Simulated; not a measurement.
# What HF and r²SCAN cost for C7H8OSi

C7H8OSi (SMILES C1=CC2=CC[SiH](C=C2)O1) has 17 atoms, and is taken here as neutral and with spin multiplicity 1. A run at the r²SCAN-D4/def2-SVP level (170 basis functions) finished in 6.3 s, on 2 threads of an Intel Xeon Platinum 8259CL (Cascade Lake).

Neighbour distances include: Si–O 1.67 Å, Si–C 1.89 to 1.94 Å, C–O 1.36 Å, C–C 1.33 to 1.49 Å. Single points, computed with an electronic-structure code. Each run used 2 threads of an Intel Xeon Platinum 8259CL (Cascade Lake).
- r²SCAN-D4 (def2-SVP, 170 functions; no search from other starts): 6.3 s; energy −635.64230 hartree
- HF (STO-3G, 57 functions): 1.4 s; energy −625.83120 hartree

No cost ratio is given, since the runs differ in settings.

The r²SCAN-D4/def2-SVP run was launched with `dft run input.yaml --threads 2 --pin off --max-ram 5220MiB --events-out events.jsonl --progress --plain --runs-dir runs`.

Times are wall-clock times, each measured once on a shared host, where other jobs can slow it. The program was a development build of December 2026, and later builds may differ in speed. Unless noted, its times include a search for a lower state from other starts. The results hold for the settings shown, and need not be converged.
